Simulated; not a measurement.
# How long does r²SCAN take for Si3NH4?

Si3NH4 (SMILES [SiH]=[SiH]N=[SiH2]) has 8 atoms, and is taken here as neutral and with spin multiplicity 2. A run at the r²SCAN-D4/def2-SVP level (88 basis functions) finished in 1.7 s, on 2 threads of an Intel Xeon 6975P-C (Granite Rapids).

Neighbour distances: Si–Si 2.21 Å, Si–N 1.61 to 1.72 Å, Si–H 1.46 to 1.52 Å. Single points, run with an electronic-structure code. Settings: unrestricted. Hardware for each run: 2 threads of an Intel Xeon 6975P-C (Granite Rapids).

| Method | Basis | Energy (hartree) | Wall time | Notes |
| --- | --- | --- | --- | --- |
| r²SCAN-D4 | def2-SVP (88 functions) | −925.10129 | 1.7 s | no search from other starts |
| HF | STO-3G (36 functions) | −912.69795 | 0.70 s |  |

No cost ratio is given, since the runs differ in settings. ⟨S²⟩ of the unrestricted determinant reaches 1.25, against 0.75 for a pure spin state.

The r²SCAN-D4/def2-SVP run was launched with `dft run input.yaml --threads 2 --pin off --max-ram 4350MiB --events-out events.jsonl --progress --plain --runs-dir runs`.

Each time is the wall time of a single run on a host shared with other jobs, which makes it rough. The times of the program are those of a development build of December 2026. Unless noted, its times include a search for a lower state from other starts. The results hold for the settings shown, and need not be converged.
